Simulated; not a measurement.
# CHAlBF: results and run times by method

CHAlBF (SMILES [F][Al]1[B]=[CH]1) has 5 atoms, and is taken here as neutral and with spin multiplicity 1. A run at the CCSD(T)/def2-TZVPP level (149 basis functions) took 65 s, on 1 thread of an AMD EPYC (Zen 3).

Neighbour distances include: Al–F 1.67 Å, Al–C 2.11 Å, Al–B 1.92 Å, B–C 1.39 Å. Single points, computed with an electronic-structure code. Each one ran with 1 thread of an AMD EPYC (Zen 3).
- r²SCAN-D4 (def2-SVP, 65 functions; no search from other starts): 4.5 s; energy −405.47619 hartree
- HF (STO-3G, 25 functions): 0.79 s; energy −399.24952 hartree

No ratio is drawn from the two times, since the runs differ in settings. A busy host probably lengthened the run of r²SCAN-D4/def2-SVP.

Another geometry was used too. Neighbour distances include: Al–F 1.65 Å, Al–C 2.00 Å, Al–B 1.91 Å, B–C 1.39 Å. Single point, run with an electronic-structure code. Settings: def2-TZVPP (149 functions). CCSD(T) (8 frozen orbitals) took 65 s on 1 thread of an AMD EPYC (Zen 3). Result: energy −405.13588 hartree, correlation energy −0.61306 hartree.

The CCSD(T)/def2-TZVPP run was launched with `dft run input.yaml --threads 1 --pin off --max-ram 2610MiB --events-out events.jsonl --progress --plain --runs-dir runs`.

Times are wall-clock times, each measured once on a host shared with other jobs, which makes it rough. The times of the program are those of a development build of December 2026. Unless noted, its times include a search for a lower state from other starts. The results hold for the settings shown, and need not be converged.
